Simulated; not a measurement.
# What PBE and HSE06 cost for Pt6Se12

The system is a sheet of composition Pt6Se12. A run at the HSE06 level (18 atoms, 6×6×1 k mesh) finished in 32 min, on 8 threads of an Intel Xeon Platinum 8488C (Sapphire Rapids).

Cell: 18 atoms, edges of 3.727, 3.727 and 46.020 Å, angles of 90°, 90° and 120°. Single points with analysis of states, run with an electronic-structure code. Settings: no spin polarisation. Hardware for each run: 8 threads of an Intel Xeon Platinum 8488C (Sapphire Rapids).
- PBE (plane waves to 420 eV with PAW; 10×10×1 mesh): 43 s; no gap
- r²SCAN (plane waves to 500 eV with PAW; 10×10×1 mesh): 56 s; no gap
- HSE06 (plane waves to 420 eV with PAW; 6×6×1 mesh; also fields on a grid): 32 min; gap 0.03 eV

No ratio to PBE is drawn for r²SCAN or HSE06, since the runs differ in settings.

The HSE06 run was launched with `dft run input.yaml --threads 8 --pin off --max-ram 28672MiB --backend cpu --events-out ev --progress --plain --runs-dir out`.

Each time is the wall time of a single run on a shared host, where other jobs can slow it. The times of the program are those of a development build of December 2026. Gaps are read on the k mesh, which can miss the band edges. The results hold for the settings shown, and need not be converged.
